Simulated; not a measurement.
How long does CCSD(T) take for Na6Cd?

Na6Cd has 7 atoms, and is taken here with a charge of +1 and with spin multiplicity 2. A run at the CCSD(T)/def2-SVP level (121 basis functions) needed 5.0 min, on 4 threads of an Arm Neoverse V1, building on an earlier run. Every run below took under ten minutes.

Neighbour distances: Na–Cd 3.33 Å, Na–Na 3.41 to 3.78 Å. Single points, computed with an electronic-structure code. Settings: unrestricted; no search from other starts. Each one ran with 4 threads of an Arm Neoverse V1.

Method   Basis                      Energy (hartree)  Correlation energy (hartree)  Wall time  Notes
BLYP     def2-TZVP (232 functions)  −1141.38535       –                             11 s       core potential; started from an earlier run
PBE      def2-TZVP (232 functions)  −1140.73175       –                             9.5 s      core potential; started from an earlier run; also forces
r²SCAN   def2-TZVP (232 functions)  −1141.27436       –                             58 s       core potential; started from an earlier run
HF       STO-3G (81 functions)      −6369.79871       –                             1.7 s
HSE06    def2-TZVP (232 functions)  −1140.76944       –                             24 s       core potential; started from an earlier run
LC-ωPBE  def2-TZVP (232 functions)  −1140.99177       –                             30 s       core potential; started from an earlier run
PBE0     def2-TZVP (232 functions)  −1140.79906       –                             19 s       core potential; started from an earlier run
MP2      def2-TZVP (232 functions)  −1139.41510       −1.51467                      20 s       6 frozen orbitals; core potential; started from an earlier run
CCSD(T)  def2-SVP (121 functions)   −1137.94187       −0.43294                      5.0 min    6 frozen orbitals; core potential; started from an earlier run

No ratio to PBE/def2-TZVP is drawn for the higher levels, since the runs differ in settings. ⟨S²⟩ of the unrestricted determinant reaches 2.36, against 0.75 for a pure spin state. The T1 diagnostic reaches 0.047, so coupled cluster is less dependable here than usual.

The CCSD(T)/def2-SVP run was launched with:
    dft run in.yaml --threads 4 --pin off --events-out ev --progress --plain --max-ram 4787MiB

Each time is the wall time of a single run on a shared host, where other jobs can slow it. The program was a development build of December 2026, and later builds may differ in speed. The results hold for the settings shown, and need not be converged.
